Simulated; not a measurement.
How long does r²SCAN take for LaRh3H2?

The system is a crystal of composition LaRh3H2. A run at the r²SCAN level (6 atoms, 8×8×6 k mesh) took 54 s, on 1 thread of an Intel Xeon Platinum 8375C (Ice Lake).

Cell: 6 atoms, space group Cmm2, edges of 4.612, 4.612 and 5.262 Å, angles of 90°, 90° and 119.7°, 16.20 Å³ per atom. Single points with forces and stress, run with an electronic-structure code. Settings: an 8×8×6 k mesh; no spin polarisation. Each one ran with 1 thread of an Intel Xeon Platinum 8375C (Ice Lake).

Method  Basis        Gap (eV)  Pressure (GPa)  Largest force (eV/Å)  Wall time  Notes
PBE     PAW, 420 eV  none      0.0             0.001                 2.5 min    also bands on a path, DOS, Bader charges, populations and fields on a grid
r²SCAN  PAW, 500 eV  none      −2.5            0.146                 54 s

No ratio is drawn from the two times, since the runs differ in settings.

The r²SCAN run was launched with:
    dft run input.yaml --threads 1 --pin off --max-ram 2560MiB --backend cpu --events-out ev --progress --plain --runs-dir out

Each time is the wall time of a single run on a shared host, where other jobs can slow it. The times of the program are those of a development build of December 2026. The results hold for the settings shown, and need not be converged.
